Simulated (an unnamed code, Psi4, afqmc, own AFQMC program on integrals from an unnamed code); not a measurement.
ZrO2: results and run times by method

ZrO2 (SMILES [O]=[Zr]=[O]) has 3 atoms, and is taken here as neutral and with spin multiplicity 1. A run at the AFQMC/CISD/def2-TZVP level (102 basis functions) finished in afqmc, on one NVIDIA H100 GPU and 2 threads of an AMD EPYC 7R13 (Zen 3), building on an earlier run.

Neighbour distances: Zr–O 1.76 Å. Single points, computed with the unnamed code.

Method   Basis                      Energy (hartree)  Correlation energy (hartree)  HOMO–LUMO gap (eV)  Wall time  Hardware                                               Notes
BLYP     def2-TZVP (102 functions)  −197.59172        –                             1.56                6.6 s      1 thread, Intel Xeon Platinum 8488C (Sapphire Rapids)  core potential
revPBE   def2-TZVP (102 functions)  −197.62597        –                             1.75                5.1 s      1 thread, Intel Xeon Platinum 8488C (Sapphire Rapids)  core potential
r²SCAN   def2-TZVP (102 functions)  −197.57097        –                             2.42                9.3 s      1 thread, Intel Xeon Platinum 8488C (Sapphire Rapids)  core potential
HF       def2-TZVP (102 functions)  −196.32597        –                             9.26                4.5 s      1 thread, Intel Xeon Platinum 8488C (Sapphire Rapids)  core potential
B3LYP    def2-TZVP (102 functions)  −197.62823        –                             3.27                7.2 s      1 thread, Intel Xeon Platinum 8488C (Sapphire Rapids)  core potential
PBE0     def2-TZVP (102 functions)  −197.43861        –                             3.86                5.7 s      1 thread, Intel Xeon Platinum 8488C (Sapphire Rapids)  core potential
ωB97M-V  def2-TZVP (102 functions)  −197.48549        –                             7.31                50 s       1 thread, Intel Xeon Platinum 8488C (Sapphire Rapids)  core potential
B2PLYP   def2-TZVP (102 functions)  −197.43736        –                             –                   12 s       1 thread, Intel Xeon Platinum 8488C (Sapphire Rapids)  2 frozen orbitals; core potential
MP2      def2-TZVP (102 functions)  −197.14686        −0.82089                      –                   3.9 s      1 thread, Intel Xeon Platinum 8488C (Sapphire Rapids)  2 frozen orbitals; core potential
RPA@PBE  def2-TZVP (102 functions)  −197.42194        −1.15087                      –                   13 s       1 thread, Intel Xeon Platinum 8488C (Sapphire Rapids)  2 frozen orbitals; core potential
CCSD(T)  def2-TZVP (102 functions)  −197.14502        −0.81905                      –                   20 s       1 thread, Intel Xeon Platinum 8488C (Sapphire Rapids)  2 frozen orbitals; core potential
CCSDT    STO-3G (37 functions)      −3651.18994       −0.27373                      –                   2.9 s      1 thread, Arm Neoverse V2                              20 frozen orbitals; low accuracy setting; also forces

At the same numerical settings on the same kind of machine, B2PLYP/def2-TZVP took about 1.8 times as long as BLYP/def2-TZVP, MP2/def2-TZVP about 0.59 times and RPA@PBE/def2-TZVP about 2.0 times. A ratio under one can come from fewer iterations or a quieter host. No ratio to BLYP/def2-TZVP is drawn for CCSD(T)/def2-TZVP or CCSDT/STO-3G, since the runs differ in hardware or settings. MP2/def2-TZVP gives 100 % of the correlation energy of CCSD(T)/def2-TZVP.

Neighbour distances: Zr–O 1.76 Å. Single point, computed with afqmc (an in-house AFQMC program). Settings: def2-TZVP (102 functions); 16 correlated electrons; integrals made beforehand. AFQMC/CISD (phaseless, with the CISD trial state; statistical error 0.39 millihartree) on one NVIDIA H100 GPU and 2 threads of an AMD EPYC 7R13 (Zen 3). Result: energy −196.95188 hartree.

Neighbour distances: Zr–O 1.76 Å. Single points, run with Psi4 1.11. Settings: def2-TZVP (102 functions); core potential.

Method      Energy (hartree)  Correlation energy (hartree)  HOMO–LUMO gap (eV)  Dipole (D)  Hardware                                               Notes
PBE         −197.49237        –                             1.74                7.31        1 thread, AMD EPYC 7B13 (Zen 3)                        also forces
r²SCAN      −197.57101        –                             2.42                7.75        1 thread, Intel Xeon Platinum 8259CL (Cascade Lake)    also forces
HF          −196.32597        –                             9.26                9.47        1 thread, Intel Xeon Platinum 8488C (Sapphire Rapids)
HSE06       −197.45232        –                             3.10                7.91        1 thread, Intel Xeon Platinum 8259CL (Cascade Lake)    also forces
DSD-PBEP86  −197.27270        –                             –                   –           1 thread, Intel Xeon Platinum 8259CL (Cascade Lake)    2 frozen orbitals; density fitting for correlation
MP2         −197.14686        −0.82089                      –                   –           1 thread, Intel Xeon Platinum 8488C (Sapphire Rapids)  2 frozen orbitals
MP3         −197.07242        −0.74645                      –                   –           1 thread, Intel Xeon Platinum 8259CL (Cascade Lake)    2 frozen orbitals
CCSD        −197.10022        −0.77425                      –                   –           1 thread, Intel Xeon Platinum 8488C (Sapphire Rapids)  2 frozen orbitals

MP2 gives 106 % of the correlation energy of CCSD.

Neighbour distances at the start: Zr–O 1.76 Å. Geometry optimisations, computed with the unnamed code. Settings: def2-TZVPP (118 functions); core potential. Hardware for each run: 2 threads of an Intel Xeon at 2.5 GHz (Skylake/Cascade Lake).

Method     Energy (hartree)  Dipole (D)  Wall time  Notes
PBE-D4     −197.49933        7.34        12 s
r²SCAN-D4  −197.57615        7.73        20 s
B3LYP-D4   −197.63663        7.79        16 s
B2PLYP     −197.45556        –           52 s       2 frozen orbitals

No ratio to PBE-D4 is drawn for r²SCAN-D4, B3LYP-D4 or B2PLYP, because of possibly different numbers of steps.

The AFQMC/CISD/def2-TZVP run was launched with:
    afqmc ham --method phaseless --trial cisd --walkers 4000 --populations 20 --least-time 60 --time-step 0.005 --steps-per-block 50 --equilibration-blocks 40 --max-blocks 4000 --target-error 0.00024 --factor-cut 1e-05 --seed 9208 --release-times 0.24,0.6,1.2,1.8,2.6 --release-step 0.04 --release-every 4 --taylor-order 6

Times are wall-clock times, each measured once on a shared host, where other jobs can slow it. The unnamed code was a development build of December 2026, and later builds may differ in speed. Unless noted, its times include a search for a lower state from other starts. The results hold for the settings shown, and need not be converged.
